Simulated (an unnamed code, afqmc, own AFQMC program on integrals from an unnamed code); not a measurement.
Timings for C4H9AlO: PBE, CCSD(T) and more

C4H9AlO has 15 atoms, and is taken here as neutral and with spin multiplicity 1. A run at the CCSD(T)/def2-TZVPP level (323 basis functions) needed 13 s in the unnamed code, on one NVIDIA H100 GPU and 1 thread of an AMD EPYC 7R13 (Zen 3).

Neighbour distances include: Al–O 1.73 Å, Al–C 1.95 Å, C–O 1.34 Å, C–C 1.34 Å. Single points, run with the unnamed code. Hardware for each run: one NVIDIA H100 GPU and 1 thread of an AMD EPYC 7R13 (Zen 3).

Method   Basis                       Energy (hartree)  Correlation energy (hartree)  Wall time  Notes
PBE      def2-TZVP (246 functions)   −475.19499        –                             3.3 s      unrestricted
r²SCAN   def2-TZVP (246 functions)   −475.47319        –                             4.4 s      unrestricted
HF       def2-SVP (133 functions)    −473.28549        –                             2.7 s      unrestricted
B3LYP    def2-TZVP (246 functions)   −475.67237        –                             6.5 s      unrestricted
PBE0     def2-TZVP (246 functions)   −475.24156        –                             3.3 s      unrestricted
ωB97M-V  def2-TZVP (246 functions)   −475.50798        –                             7.0 s      unrestricted
B2PLYP   def2-TZVP (246 functions)   −475.31458        –                             7.0 s      10 frozen orbitals; unrestricted
MP2      def2-QZVPP (625 functions)  −474.71522        −1.05950                      6.5 s      10 frozen orbitals
CCSD(T)  def2-TZVPP (323 functions)  −474.72280        −1.08535                      13 s       10 frozen orbitals

No ratio to PBE/def2-TZVP is drawn for the higher levels, because of different settings or searches for a lower state. A busy host probably lengthened the run of HF/def2-SVP.

The geometry is the same as above. Single point, run with afqmc (an in-house AFQMC program). Settings: def2-SVP (133 functions); 34 correlated electrons; integrals made beforehand. AFQMC/CISD (phaseless, with the CISD trial state; statistical error 0.54 millihartree) result: energy −474.17847 hartree.

A busy host probably lengthened the run of AFQMC/CISD.

The CCSD(T)/def2-TZVPP run was launched with:
    dft run in.yaml --threads 1 --pin off --events-out ev --progress --plain --max-ram 24576MiB --backend cuda --devices 0, --max-vram 18GiB

Times are wall-clock times, each measured once on a shared host, where other jobs can slow it. Other jobs may have used the GPU too. The unnamed code was a development build of December 2026, and later builds may differ in speed. Unless noted, its times include a search for a lower state from other starts. Results belong to these settings; their convergence is not shown here.
